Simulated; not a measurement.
# How long does CCSD(T) take for C2H2K?

C2H2K has 5 atoms, and is taken here with a charge of +1 and with spin multiplicity 1. A run at the CCSD(T)/def2-TZVPPD level (144 basis functions) finished in 6.5 s, on 2 threads of an Arm Neoverse V1. Every run below took under ten seconds.

Neighbour distances: K–C 3.14 Å, C–C 1.20 Å, C–H 1.07 Å. Single points, computed with an electronic-structure code. Each one ran with 2 threads of an Arm Neoverse V1.

| Method | Basis | Energy (hartree) | Correlation energy (hartree) | Wall time | Notes |
| --- | --- | --- | --- | --- | --- |
| BLYP-D4 | def2-TZVPPD (144 functions) | −677.09607 | – | 1.8 s |  |
| PBE-D4 | def2-TZVPPD (144 functions) | −676.79672 | – | 1.6 s |  |
| B97M-V | def2-TZVPPD (144 functions) | −676.97104 | – | 6.5 s |  |
| r²SCAN-D4 | def2-TZVPPD (144 functions) | −677.03679 | – | 3.4 s |  |
| HF | STO-3G (25 functions) | −668.88772 | – | 0.10 s |  |
| B3LYP-D4 | def2-TZVPPD (144 functions) | −677.14278 | – | 2.8 s |  |
| HSE06-D4 | def2-TZVPPD (144 functions) | −676.83866 | – | 2.0 s |  |
| ωB97M-V | def2-TZVPPD (144 functions) | −677.06487 | – | 7.5 s |  |
| B2PLYP | def2-TZVPPD (144 functions) | −676.90829 | – | 3.6 s | 7 frozen orbitals |
| MP2 | def2-QZVPPD (262 functions) | −676.41437 | −0.52915 | 7.5 s | 7 frozen orbitals |
| CCSD(T) | def2-TZVPPD (144 functions) | −676.37420 | −0.50371 | 6.5 s | 7 frozen orbitals |

On like hardware and at like settings, ωB97M-V/def2-TZVPPD took about 4.7 times as long as PBE-D4/def2-TZVPPD, B2PLYP/def2-TZVPPD about 2.3 times and CCSD(T)/def2-TZVPPD about 4.1 times. No ratio to PBE-D4/def2-TZVPPD is drawn for MP2/def2-QZVPPD, since the runs differ in settings.

The CCSD(T)/def2-TZVPPD run was launched with `dft run in.yaml --threads 2 --pin off --events-out ev --progress --plain --max-ram 5222MiB`.

Times are wall-clock times, each measured once on a host shared with other jobs, which makes it rough. The times of the program are those of a development build of December 2026. Unless noted, its times include a search for a lower state from other starts. Results belong to these settings; their convergence is not shown here.
